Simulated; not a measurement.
# Timings for Si3O5: PBE, PBE0 and more

Si3O5 has 8 atoms, and is taken here as neutral and with spin multiplicity 3, which need not be its ground state. A run at the PBE0-D4/def2-TZVP level (266 basis functions) took 13 s, on 4 threads of an Arm Neoverse V2.

Neighbour distances: Si–O 1.54 to 1.71 Å. Single points, computed with an electronic-structure code. Settings: unrestricted; no search from other starts. Hardware for each run: 4 threads of an Arm Neoverse V2.
- PBE-D4 (def2-TZVP, 266 functions; started from an earlier run): 6.0 s; energy −1244.16328 hartree
- r²SCAN-D4 (def2-TZVP, 266 functions; started from an earlier run): 15 s; energy −1244.73008 hartree
- B3LYP-D4 (def2-mTZVP, 186 functions; also forces): 6.0 s; energy −1244.98437 hartree, dipole 5.23 D
- PBE0-D4 (def2-TZVP, 266 functions): 13 s; energy −1244.21065 hartree

No ratio to PBE-D4/def2-TZVP is drawn for r²SCAN-D4/def2-TZVP, B3LYP-D4/def2-mTZVP or PBE0-D4/def2-TZVP, because of different settings or a start from an earlier run.

The PBE0-D4/def2-TZVP run was launched with `dft run in.yaml --threads 4 --pin off --events-out ev --progress --plain --max-ram 4787MiB`.

Each time is the wall time of a single run on a shared host, where other jobs can slow it. The times of the program are those of a development build of December 2026. The results hold for the settings shown, and need not be converged.
